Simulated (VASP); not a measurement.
Ca2O: results and run times by method

The system is a crystal of composition Ca2O. A relaxation of cell and atoms at the r²SCAN level (3 atoms, 10×10×10 k mesh) took 16 min in VASP, with 1 MPI rank on an Intel Xeon Platinum 8481C (Sapphire Rapids).

Starting cell: 3 atoms, space group Fm-3m, edges of 4.196 Å, angles of 60°, 17.41 Å³ per atom. Relaxation of cell and atoms, computed with VASP 6.6.1. Settings: plane waves to 660 eV with PAW (Ca_sv, O); a 10×10×10 k mesh; no spin polarisation. r²SCAN took 16 min with 1 MPI rank on an Intel Xeon Platinum 8481C (Sapphire Rapids). Result: relaxed volume 18.06 Å³/atom, gap 0.54 eV.

The time of r²SCAN includes a first relaxation with PBE, which took 3.7 min.

Another cell: 3 atoms, space group Fm-3m, edges of 4.325 Å, angles of 60°, 19.07 Å³ per atom. Single point with fields on a grid, computed with VASP 6.6.1. Settings: plane waves to 600 eV with PAW (Ca_sv, O); a 31×31×31 k mesh; no spin polarisation. PBE took 9.4 min with 1 MPI rank on an Intel Xeon (Emerald Rapids). Result: gap 0.30 eV, pressure −0.7 GPa.

Each step of the r²SCAN run was launched with:
    mpirun -np 1 vasp_std > vasp.out

Each time is the wall time of a single run on a host shared with other jobs, which makes it rough. Gaps are read on the k mesh, which can miss the band edges. The results hold for the settings shown, and need not be converged.
